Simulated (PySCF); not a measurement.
# The cost of calculations on GeH2SeCl2

GeH2SeCl2 (SMILES [Cl][GeH]([Cl])[SeH]) has 6 atoms, and is taken here as neutral and with spin multiplicity 1. A run at the MP2/aug-cc-pVDZ level (144 basis functions) needed 2.1 min in PySCF, on 1 thread of an Intel Xeon at 2.7 GHz. Every run below took under five minutes.

Neighbour distances: Ge–Se 2.33 Å, Ge–Cl 2.14 Å, Se–H 1.47 Å, Ge–H 1.53 Å. Single points with forces, computed with PySCF 2.14.0. Each one ran with 1 thread of an Intel Xeon at 2.7 GHz.
- BLYP (STO-3G, 56 functions): 20 s; energy −5339.29177 hartree, HOMO–LUMO gap 4.56 eV, dipole 1.67 D
- HF (def2-SVP, 110 functions): 28 s; energy −5394.64082 hartree, HOMO–LUMO gap 12.82 eV, dipole 1.26 D
- B3LYP (6-31G*, 112 functions; Cartesian functions): 61 s; energy −5399.76713 hartree, HOMO–LUMO gap 5.52 eV, dipole 1.39 D
- PBE0 (def2-SVP, 110 functions): 60 s; energy −5398.58081 hartree, HOMO–LUMO gap 6.27 eV, dipole 1.17 D
- MP2 (def2-SVP, 110 functions; 28 frozen orbitals): 33 s; energy −5395.36501 hartree, correlation energy −0.72419 hartree
- MP2 (aug-cc-pVDZ, 144 functions; 28 frozen orbitals): 2.1 min; energy −5395.99948 hartree, correlation energy −0.55286 hartree

On like hardware and at like settings, MP2/def2-SVP took about 0.55 times as long as PBE0/def2-SVP. A ratio under one can come from fewer iterations or a quieter host. No ratio to PBE0/def2-SVP is drawn for MP2/aug-cc-pVDZ, since the runs differ in settings.

The MP2/aug-cc-pVDZ run was launched with `OMP_NUM_THREADS=1 python run.py`.

Times are wall-clock times, each measured once on a shared host, where other jobs can slow it. Results belong to these settings; their convergence is not shown here.
